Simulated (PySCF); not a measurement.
# Timings for CHFSe2: CAM-B3LYP and PBE0

CHFSe2 (SMILES F.[Se]=C=[Se]) has 5 atoms, and is taken here as neutral and with spin multiplicity 1. An NMR calculation at the PBE0/pcSseg-2 level (212 basis functions) finished in 52 s in PySCF, on 1 thread of an Arm Neoverse N1. Every run below took under a minute.

Neighbour distances: C–Se 1.69 Å, F–H 0.92 Å. No bond of normal length joins CSe2 and HF, which come within 3.18 Å. TDDFT calculation with polarisability, run with PySCF 2.14.0 (with in-house routines). Settings: def2-SVPD (133 functions); density fitting. CAM-B3LYP (6 singlets and 2 triplets) took 24 s on 1 thread of an Arm Neoverse N1. Result: lowest singlet excitation 3.06 eV, HOMO–LUMO gap 7.03 eV.

The geometry is the same as above. NMR calculation with field gradients, computed with PySCF 2.14.0 (with in-house routines). Settings: pcSseg-2 (212 functions); density fitting. PBE0 took 52 s on 1 thread of an Arm Neoverse N1. Result: mean C shielding −76.7 ppm, mean H shielding 29.14 ppm, HOMO–LUMO gap 5.00 eV.

Times are wall-clock times, each measured once on a shared host, where other jobs can slow it. The results hold for the settings shown, and need not be converged.
